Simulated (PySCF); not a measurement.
# TmN3H6 at 2 levels of theory: results, times and hardware

TmN3H6 has 10 atoms, and is taken here as neutral and with spin multiplicity 1. A run at the TPSSh level (105 basis functions) needed 11 s in PySCF, on 2 threads of an Arm Neoverse V2, building on an earlier run. Every run below took under a minute.

Neighbour distances: Tm–N 2.14 Å, N–H 1.02 Å. Single points with forces, run with PySCF 2.14.0. Settings: Tm lcecp-1-SVP with ECP58, N def2-SVP, H def2-SVP (105 functions); density fitting; 12 f electrons in the core, outside the multiplicity; started from an earlier run. Hardware for each run: 2 threads of an Arm Neoverse V2.
- r²SCAN: 11 s; energy −206.58452 hartree, HOMO–LUMO gap 3.64 eV
- TPSSh: 11 s; energy −206.66100 hartree, HOMO–LUMO gap 4.09 eV

No cost ratio is given, because of a start from an earlier run.

The TPSSh run was launched with `OMP_NUM_THREADS=2 python run.py`.

Each time is the wall time of a single run on a host shared with other jobs, which makes it rough. Results belong to these settings; their convergence is not shown here.
